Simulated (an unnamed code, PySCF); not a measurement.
# What r²SCAN cost for C4H7BO2S

C4H7BO2S (SMILES CC(=S)B1OCCO1) has 15 atoms, and is taken here as neutral and with spin multiplicity 1. An NMR calculation at the CAM-B3LYP/pcSseg-1 level (178 basis functions) finished in PySCF, on 1 thread of an Arm Neoverse V1.

Neighbour distances include: C–S 1.63 Å, C–O 1.41 Å, B–O 1.36 to 1.37 Å, C–C 1.49 to 1.55 Å. Single points, run with the unnamed code. Hardware for each run: 4 threads of an Arm Neoverse V1.

| Method | Basis | Energy (hartree) | Wall time | Notes |
| --- | --- | --- | --- | --- |
| r²SCAN-D4 | def2-SVP (151 functions) | −729.61801 | 2.1 s | no search from other starts |
| HF | STO-3G (51 functions) | −719.03621 | 0.22 s |  |

No cost ratio is given, since the runs differ in settings.

Another geometry was used too. Neighbour distances include: C–S 1.63 Å, C–O 1.42 Å, B–O 1.36 to 1.37 Å, C–C 1.49 to 1.54 Å. NMR calculation, computed with PySCF 2.14.0 (with in-house routines). Settings: pcSseg-1 (178 functions); density fitting; CAM-B3LYP. Result: mean C shielding 57.9 ppm, mean H shielding 27.44 ppm, HOMO–LUMO gap 6.22 eV.

The r²SCAN-D4/def2-SVP run was launched with `dft run input.yaml --threads 4 --pin off --max-ram 7830MiB --events-out events.jsonl --progress --plain --runs-dir runs`.

Times are wall-clock times, each measured once on a host shared with other jobs, which makes it rough. The unnamed code was a development build of December 2026, and later builds may differ in speed. Unless noted, its times include a search for a lower state from other starts. Results belong to these settings; their convergence is not shown here.
